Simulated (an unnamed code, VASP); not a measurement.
B2BiSb3: PBEsol and r²SCAN

The system is a crystal of composition B2BiSb3. A relaxation of cell and atoms at the r²SCAN+rVV10 level (6 atoms, 12×12×2 k mesh) took 2.5 min in the unnamed code, on 2 threads of an Intel Xeon Platinum 8375C (Ice Lake).

Starting cell: 6 atoms, space group P3m1, edges of 3.590, 3.590 and 12.046 Å, angles of 90°, 90° and 120°, 22.40 Å³ per atom. Relaxation of cell and atoms, computed with the unnamed code. Further output: fields on a grid. Settings: plane waves to 500 eV with PAW; a 12×12×2 k mesh; no spin polarisation. r²SCAN+rVV10 took 2.5 min on 2 threads of an Intel Xeon Platinum 8375C (Ice Lake). Result: relaxed volume 23.19 Å³/atom, no gap.

The cell is the same as at the start above. Single point with forces and stress, run with VASP 6.6.1. Settings: plane waves to 500 eV with PAW (B, Bi_d, Sb); a 6×6×2 k mesh; no spin polarisation; PBEsol. Result: no gap, pressure 0.4 GPa, largest force 0.069 eV/Å.

The r²SCAN+rVV10 run was launched with:
    dft run input.yaml --threads 2 --pin off --max-ram 2211MiB --backend cpu --events-out ev --progress --plain --runs-dir out

Each time is the wall time of a single run on a shared host, where other jobs can slow it. The unnamed code was a development build of December 2026, and later builds may differ in speed. The results hold for the settings shown, and need not be converged.
